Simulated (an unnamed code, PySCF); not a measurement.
# C3H9InO at 13 levels of theory: results, times and hardware

C3H9InO (SMILES C[O][In]([CH3])[CH3]) has 14 atoms, and is taken here as neutral and with spin multiplicity 1. A run at the CCSD(T)/def2-SVP level (127 basis functions) took 6.5 s in the unnamed code, on 4 threads of an AMD EPYC 9R45 (Zen 5).

Neighbour distances: In–O 2.00 Å, In–C 2.13 to 2.14 Å, C–O 1.39 Å, C–H 1.09 to 1.10 Å. Single points, computed with the unnamed code. Settings: core potential. Each one ran with 4 threads of an AMD EPYC 9R45 (Zen 5).

| Method | Basis | Energy (hartree) | Correlation energy (hartree) | HOMO–LUMO gap (eV) | Dipole (D) | Wall time | Notes |
| --- | --- | --- | --- | --- | --- | --- | --- |
| LDA | def2-TZVPP (300 functions) | −383.16102 | – | 3.93 | – | 0.75 s |  |
| revPBE-D4 | def2-TZVPP (300 functions) | −385.18435 | – | 4.04 | – | 1.1 s |  |
| B97M-V | def2-TZVPP (300 functions) | −385.14950 | – | 4.36 | – | 4.1 s |  |
| r²SCAN-D4 | def2-TZVPP (300 functions) | −385.12928 | – | 4.52 | 2.27 | 2.3 s | also forces |
| HSE06-D4 | def2-TZVPP (300 functions) | −384.93131 | – | 5.37 | – | 1.9 s |  |
| PBE0-D4 | def2-TZVPP (300 functions) | −384.94437 | – | 6.13 | – | 1.8 s |  |
| r²SCANh-D4 | def2-TZVPP (300 functions) | −385.10584 | – | 5.31 | – | 2.5 s |  |
| PBE-QIDH | def2-TZVPP (300 functions) | −384.70820 | – | – | – | 3.4 s | 8 frozen orbitals |
| MP2 | def2-TZVPP (300 functions) | −384.05691 | −1.07320 | – | – | 2.4 s | 8 frozen orbitals |
| RPA@PBE | def2-TZVPP (300 functions) | −384.61960 | −1.70247 | – | – | 4.5 s | 8 frozen orbitals |
| CCSD(T) | def2-SVP (127 functions) | −383.54443 | −0.79657 | – | – | 6.5 s | 8 frozen orbitals |

On like hardware and at like settings, PBE-QIDH/def2-TZVPP took about 2.9 times as long as revPBE-D4/def2-TZVPP, MP2/def2-TZVPP about 2.1 times and RPA@PBE/def2-TZVPP about 3.9 times. No ratio to revPBE-D4/def2-TZVPP is drawn for r²SCAN-D4/def2-TZVPP or CCSD(T)/def2-SVP, since the runs differ in settings.

Another geometry was used too. Neighbour distances: In–O 2.01 Å, In–C 2.13 to 2.14 Å, C–O 1.39 Å, C–H 1.09 to 1.10 Å. Single points, run with PySCF 2.14.0. Settings: density fitting; core potential. Each one ran with 2 threads of an Intel Xeon 6975P-C (Granite Rapids).

| Method | Basis | Energy (hartree) | Correlation energy (hartree) | HOMO–LUMO gap (eV) | Dipole (D) | Notes |
| --- | --- | --- | --- | --- | --- | --- |
| PBE-D4 | def2-TZVPP (300 functions) | −384.92618 | – | 4.00 | 2.17 |  |
| r²SCAN-D4 | def2-TZVPP (300 functions) | −385.12944 | – | 4.52 | 2.28 |  |
| B3LYP-D4 | def2-TZVPP (300 functions) | −385.26349 | – | 5.63 | 2.32 |  |
| PBE-QIDH | def2-TZVPP (300 functions) | −384.70814 | – | – | – | 8 frozen orbitals |
| MP2 | def2-TZVPP (300 functions) | −384.05669 | −1.07310 | – | – | 8 frozen orbitals |
| CCSD(T) | def2-SVP (127 functions) | −383.54444 | −0.79673 | – | – | 8 frozen orbitals |

The CCSD(T)/def2-SVP (unnamed code) run was launched with `dft run in.yaml --threads 4 --pin off --events-out ev --progress --plain --max-ram 10444MiB`.

Each time is the wall time of a single run on a shared host, where other jobs can slow it. The times of the unnamed code are those of a development build of December 2026. Unless noted, its times include a search for a lower state from other starts. The results hold for the settings shown, and need not be converged.
